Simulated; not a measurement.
# How long does HSE06 take for B4Bi3P?

The system is a crystal of composition B4Bi3P. A run at the HSE06 level (8 atoms, 4×4×4 k mesh) finished in 52 s, on one NVIDIA H100 GPU and 2 threads of an AMD EPYC 7R13 (Zen 3). Every run below took under a minute.

Cell: 8 atoms, space group I-42m, edges of 6.396 Å, angles of 131.6°, 131.6° and 70.9°, 17.91 Å³ per atom. Single points with forces, stress and bands on a path, computed with an electronic-structure code. Settings: no spin polarisation.
- PBE (plane waves to 420 eV with PAW; 8×8×8 mesh; also fields on a grid): 20 s on 2 threads of an AMD EPYC 7R13 (Zen 3); gap 0.47 eV, pressure 1.3 GPa, largest force 0.065 eV/Å
- r²SCAN (plane waves to 500 eV with PAW; 8×8×8 mesh; also fields on a grid): 23 s on 2 threads of an AMD EPYC 7R13 (Zen 3); gap 0.61 eV, pressure 0.0 GPa, largest force 0.001 eV/Å
- HSE06 (plane waves to 420 eV with PAW; 4×4×4 mesh): 52 s on one NVIDIA H100 GPU and 2 threads of an AMD EPYC 7R13 (Zen 3); gap 0.98 eV, pressure −1.8 GPa, largest force 0.130 eV/Å
- PBE0 (plane waves to 420 eV with PAW; 4×4×4 mesh; also fields on a grid): 48 s on one NVIDIA H100 GPU and 2 threads of an AMD EPYC 7R13 (Zen 3); gap 1.61 eV, pressure −2.0 GPa, largest force 0.152 eV/Å

No ratio to PBE is drawn for r²SCAN, HSE06 or PBE0, since the runs differ in hardware or settings.

Starting cell: 8 atoms, space group I-42m, edges of 6.425 Å, angles of 131.6°, 131.6° and 70.9°, 18.16 Å³ per atom. Relaxation of cell and atoms, computed with an electronic-structure code. Settings: plane waves to 500 eV with PAW; a 6×6×6 k mesh; no spin polarisation. r²SCAN took 45 s on 2 threads of an AMD EPYC 7R13 (Zen 3). Result: relaxed volume 17.91 Å³/atom, gap 0.63 eV.

The r²SCAN (relaxation) run was launched with `dft run input.yaml --threads 2 --pin off --max-ram 20275MiB --backend cpu --events-out ev --progress --plain --runs-dir out`.

Times are wall-clock times, each measured once on a shared host, where other jobs can slow it. Other jobs may have used the GPU too. The times of the program are those of a development build of December 2026. Gaps are read on the k mesh, which can miss the band edges. The results hold for the settings shown, and need not be converged.
